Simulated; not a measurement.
Al2HCl at 14 levels of theory: results, times and hardware

Al2HCl has 4 atoms, and is taken here as neutral and with spin multiplicity 5, which need not be its ground state. A run at the CCSDT(Q)/cc-pVDZ level (59 basis functions) finished in 2.1 min, on 1 thread of an Arm Neoverse N1. Every run below took under five minutes.

Neighbour distances: Al–Cl 2.11 Å, Al–Al 2.54 Å, Al–H 1.58 Å. Single points, computed with an electronic-structure code. Hardware for each run: 1 thread of an Arm Neoverse N1.

Method    Basis                   Energy (hartree)  Correlation energy (hartree)  Wall time  Notes
PBE       cc-pVDZ (59 functions)  −945.05870        –                             17 s       unrestricted
revPBE    cc-pVDZ (59 functions)  −945.33721        –                             12 s       unrestricted
B97M-V    cc-pVDZ (59 functions)  −945.28300        –                             67 s       unrestricted
r²SCAN    cc-pVDZ (59 functions)  −945.44873        –                             10 s       unrestricted
HF        cc-pVDZ (59 functions)  −943.84104        –                             3.1 s      unrestricted
B3LYP     cc-pVDZ (59 functions)  −945.56236        –                             5.5 s      unrestricted
PBE0      cc-pVDZ (59 functions)  −945.14383        –                             6.0 s      unrestricted
ωB97M-V   cc-pVDZ (59 functions)  −945.44007        –                             27 s       unrestricted
B2PLYP    cc-pVDZ (59 functions)  −945.12232        –                             5.5 s      15 frozen orbitals; unrestricted
MP2       6-31G (41 functions)    −943.80160        −0.07589                      2.2 s      15 frozen orbitals; unrestricted; also forces
RPA@PBE   cc-pVDZ (59 functions)  −944.20342        −0.41051                      23 s       15 frozen orbitals; unrestricted
CCSD(T)   cc-pVDZ (59 functions)  −944.07710        −0.23607                      13 s       15 frozen orbitals; unrestricted
CCSDT     6-31G (41 functions)    −943.82499        −0.10016                      87 s       15 frozen orbitals; restricted open-shell; also forces
CCSDT(Q)  cc-pVDZ (59 functions)  −944.07886        −0.23782                      2.1 min    15 frozen orbitals; unrestricted

No ratio to PBE/cc-pVDZ is drawn for the higher levels, because of different settings or searches for a lower state. CCSDT(Q)/cc-pVDZ lies 1.76 millihartree below CCSD(T)/cc-pVDZ.

The CCSDT(Q)/cc-pVDZ run was launched with:
    dft run in.yaml --threads 1 --pin off --events-out ev --progress --plain --max-ram 2393MiB

Times are wall-clock times, each measured once on a shared host, where other jobs can slow it. The program was a development build of December 2026, and later builds may differ in speed. Unless noted, its times include a search for a lower state from other starts. The results hold for the settings shown, and need not be converged.
